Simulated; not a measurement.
How long does CCSD(T) take for SiNH3O?

SiNH3O (SMILES N[SiH][O-]) has 6 atoms, and is taken here with a charge of −1 and with spin multiplicity 2. A run at the CCSD(T)/def2-SVPD level (91 basis functions) finished in 8.7 s, on 2 threads of an Arm Neoverse V2.

Neighbour distances: Si–O 1.60 Å, Si–N 1.82 Å, Si–H 1.54 Å, N–H 1.02 Å. Single points, run with an electronic-structure code. Settings: unrestricted. Hardware for each run: 2 threads of an Arm Neoverse V2.

Method   Basis                        Energy (hartree)  Correlation energy (hartree)  Wall time  Notes
PBE0     def2-TZVPD (147 functions)   −421.12191        –                             2.7 s      also forces
MP2      def2-TZVPPD (176 functions)  −420.67518        −0.58774                      2.1 s      7 frozen orbitals
CCSD(T)  def2-SVPD (91 functions)     −420.35405        −0.52792                      8.7 s      7 frozen orbitals

No ratio to PBE0/def2-TZVPD is drawn for MP2/def2-TZVPPD or CCSD(T)/def2-SVPD, since the runs differ in settings. The highest filled level lies above zero in at least one run, where the extra charge is then held only by the finite basis.

Another geometry was used too. Neighbour distances: Si–O 1.55 Å, Si–N 1.81 Å, Si–H 1.51 Å, N–H 1.02 Å. Single point, run with an electronic-structure code. Settings: def2-SVPD (91 functions); unrestricted; no search from other starts. r²SCAN-D4 took 2.0 s on 2 threads of an Arm Neoverse V2. Result: energy −421.04188 hartree.

The CCSD(T)/def2-SVPD run was launched with:
    dft run input.yaml --threads 2 --pin off --max-ram 4350MiB --events-out events.jsonl --progress --plain --runs-dir runs

Each time is the wall time of a single run on a host shared with other jobs, which makes it rough. The times of the program are those of a development build of December 2026. Unless noted, its times include a search for a lower state from other starts. Results belong to these settings; their convergence is not shown here.
